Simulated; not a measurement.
# AlBH4O2 at 6 levels of theory: results, times and hardware

AlBH4O2 has 8 atoms, and is taken here as neutral and with spin multiplicity 1. A run at the CCSD(T)/def2-TZVPP level (191 basis functions) took 47 s, on 2 threads of an Arm Neoverse V2. Every run below took under a minute.

Neighbour distances include: Al–O 1.84 to 2.02 Å, Al–B 2.00 Å, B–O 1.34 Å, Al–H 1.58 Å. Single points, computed with an electronic-structure code. Settings: def2-TZVPP (191 functions). Each one ran with 2 threads of an Arm Neoverse V2.
- PBE-D4: 2.0 s; energy −419.91599 hartree
- r²SCAN-D4: 4.2 s; energy −420.13599 hartree
- B3LYP-D4: 2.7 s; energy −420.29118 hartree
- PBE0-D4: 2.7 s; energy −419.94138 hartree, HOMO–LUMO gap 4.49 eV
- ωB97M-V: 9.5 s; energy −420.17577 hartree
- CCSD(T) (8 frozen orbitals): 47 s; energy −419.49249 hartree, correlation energy −0.72174 hartree

On like hardware and at like settings, r²SCAN-D4 took about 2.1 times as long as PBE-D4, ωB97M-V about 4.9 times and CCSD(T) about 24 times.

The CCSD(T) run was launched with `dft run in.yaml --threads 2 --pin off --events-out ev --progress --plain --max-ram 4352MiB`.

Each time is the wall time of a single run on a host shared with other jobs, which makes it rough. The program was a development build of December 2026, and later builds may differ in speed. Unless noted, its times include a search for a lower state from other starts. Results belong to these settings; their convergence is not shown here.
